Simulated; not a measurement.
# Timings for BNH4S2: PBE, CCSD(T) and more

BNH4S2 has 8 atoms, and is taken here with a charge of +1 and with spin multiplicity 2. A run at the CCSD(T)/def2-QZVPP level (374 basis functions) needed 31 s, on one NVIDIA H100 GPU and 2 threads of an AMD EPYC 7R13 (Zen 3).

Neighbour distances: B–S 1.82 Å, B–N 1.40 Å, S–H 1.34 Å, N–H 1.00 to 1.01 Å. Single points, computed with an electronic-structure code. Settings: unrestricted.

| Method | Basis | Energy (hartree) | Correlation energy (hartree) | Wall time | Hardware | Notes |
| --- | --- | --- | --- | --- | --- | --- |
| PBE-D4 | def2-TZVPP (202 functions) | −877.78144 | – | 9.0 s | 2 threads, AMD EPYC 7R13 (Zen 3) |  |
| r²SCAN-D4 | def2-TZVPP (202 functions) | −878.12232 | – | 18 s | 2 threads, AMD EPYC 7R13 (Zen 3) |  |
| B3LYP-D4 | def2-TZVPP (202 functions) | −878.27047 | – | 13 s | 2 threads, AMD EPYC 7R13 (Zen 3) |  |
| PBE0-D4 | def2-TZVPP (202 functions) | −877.84612 | – | 15 s | 2 threads, AMD EPYC 7R13 (Zen 3) |  |
| ωB97M-V | def2-TZVPP (202 functions) | −878.12870 | – | 37 s | 2 threads, AMD EPYC 7R13 (Zen 3) |  |
| B2PLYP | def2-TZVPP (202 functions) | −877.89111 | – | 20 s | 2 threads, AMD EPYC 7R13 (Zen 3) | 12 frozen orbitals |
| CCSD(T) | def2-TZVPP (202 functions) | −877.08717 | −0.71479 | 5.5 s | 1 × NVIDIA H100 + 2 threads, AMD EPYC 7R13 (Zen 3) | 12 frozen orbitals |
| CCSD(T) | def2-QZVPP (374 functions) | −877.15873 | −0.76036 | 31 s | 1 × NVIDIA H100 + 2 threads, AMD EPYC 7R13 (Zen 3) | 12 frozen orbitals |

No ratio to PBE-D4/def2-TZVPP is drawn for the higher levels, because of different hardware or settings or searches for a lower state.

The CCSD(T)/def2-QZVPP run was launched with `dft run in.yaml --threads 2 --pin off --events-out ev --progress --plain --max-ram 22528MiB --backend cuda --devices 0, --max-vram 18GiB`.

Times are wall-clock times, each measured once on a shared host, where other jobs can slow it. Other jobs may have used the GPU too. The program was a development build of December 2026, and later builds may differ in speed. Unless noted, its times include a search for a lower state from other starts. The results hold for the settings shown, and need not be converged.
